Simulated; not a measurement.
# How long does r²SCAN take for BGeHCl?

BGeHCl (SMILES [BH]=[Ge+][Cl]) has 4 atoms, and is taken here with a charge of +1 and with spin multiplicity 1. A run at the r²SCAN-D4/def2-SVP level (69 basis functions) needed 1.2 s, on 1 thread of an Intel Xeon Platinum 8375C (Ice Lake). Every run below took under ten seconds.

Neighbour distances: Ge–Cl 2.04 Å, B–Ge 2.01 Å, B–H 1.16 Å. Single points, run with an electronic-structure code. Each one ran with 1 thread of an Intel Xeon Platinum 8375C (Ice Lake).

| Method | Basis | Energy (hartree) | HOMO–LUMO gap (eV) | Wall time | Notes |
| --- | --- | --- | --- | --- | --- |
| r²SCAN-D4 | def2-SVP (69 functions) | −2561.78136 | 1.09 | 1.2 s | no search from other starts |
| HF | STO-3G (33 functions) | −2530.96882 | – | 0.18 s |  |

No cost ratio is given, since the runs differ in settings.

The r²SCAN-D4/def2-SVP run was launched with `dft run input.yaml --threads 1 --pin off --max-ram 2610MiB --events-out events.jsonl --progress --plain --runs-dir runs`.

Times are wall-clock times, each measured once on a host shared with other jobs, which makes it rough. The times of the program are those of a development build of December 2026. Unless noted, its times include a search for a lower state from other starts. Results belong to these settings; their convergence is not shown here.
